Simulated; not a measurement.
# C24H19F6PS2: results and run times by method

C24H19F6PS2 has 52 atoms, and is taken here with a charge of −1 and with spin multiplicity 2. A run at the PBE0-D4/def2-SVP level (569 basis functions) needed 24 s, on one NVIDIA H100 GPU and 2 threads of an AMD EPYC 7R13 (Zen 3).

Neighbour distances: P–F 1.63 to 1.69 Å, C–S 1.77 to 1.79 Å, C–C 1.40 to 1.41 Å, C–H 1.10 Å. No bond of normal length joins PF6 and C24H19S2, which come within 2.23 Å. Single points, run with an electronic-structure code. Settings: def2-SVP (569 functions); unrestricted; no search from other starts; density fitting. Each run used one NVIDIA H100 GPU and 2 threads of an AMD EPYC 7R13 (Zen 3).

| Method | Energy (hartree) | Wall time | Notes |
| --- | --- | --- | --- |
| PBE-D4 | −2659.32295 | 12 s | started from an earlier run |
| PBE0-D4 | −2659.48286 | 24 s |  |
| r²SCAN0-D4 | −2660.44382 | 23 s | started from an earlier run |

No ratio to PBE-D4 is drawn for PBE0-D4 or r²SCAN0-D4, because of different settings or a start from an earlier run. The highest filled level lies above zero in at least one run, where the extra charge is then held only by the finite basis.

The PBE0-D4 run was launched with `dft run in.yaml --threads 2 --pin off --events-out ev --progress --plain --max-ram 32768MiB --backend cuda --devices 0, --max-vram 18GiB`.

Each time is the wall time of a single run on a shared host, where other jobs can slow it. Other jobs may have used the GPU too. The times of the program are those of a development build of December 2026. Results belong to these settings; their convergence is not shown here.
